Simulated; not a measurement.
# How long does HSE06 take for Ca32S31Cl?

The system is a supercell of composition Ca32S31Cl with a charge of +1 per cell. A run at the HSE06 level (64 atoms, 1×1×1 shifted k mesh) took 21 s, on one NVIDIA GB200 GPU and 8 threads of an Arm Neoverse V2. Every run below took under a minute.

Cell: 64 atoms, edges of 11.266 Å, angles of 90°, 22.34 Å³ per atom. Single point with forces, populations and analysis of states, computed with an electronic-structure code. Settings: plane waves to 420 eV with PAW; a 1×1×1 shifted k mesh; no spin polarisation; symmetry off. HSE06 took 21 s on one NVIDIA GB200 GPU and 8 threads of an Arm Neoverse V2. Result: gap 4.09 eV, largest force 0.012 eV/Å.

Starting cell: 64 atoms, edges of 11.266 Å, angles of 90°, 22.34 Å³ per atom. Its atoms' positions may differ from those above. Relaxation of the atoms, computed with an electronic-structure code. Further output: populations. Settings: plane waves to 420 eV with PAW; a 1×1×1 shifted k mesh; no spin polarisation; symmetry off. PBEsol took 4.0 s on one NVIDIA GB200 GPU and 8 threads of an Arm Neoverse V2. Result: gap 2.89 eV.

The HSE06 run was launched with `dft run in.yaml --threads 8 --pin off --max-ram 118750MiB --runs-dir r --events-out ev --progress --plain --backend cuda --devices 0, --max-vram 170GiB`.

Times are wall-clock times, each measured once on a shared host, where other jobs can slow it. Other jobs may have used the GPU too. The program was a development build of December 2026, and later builds may differ in speed. Gaps lie between the cell's highest filled and lowest empty level on the k mesh. The results hold for the settings shown, and need not be converged.
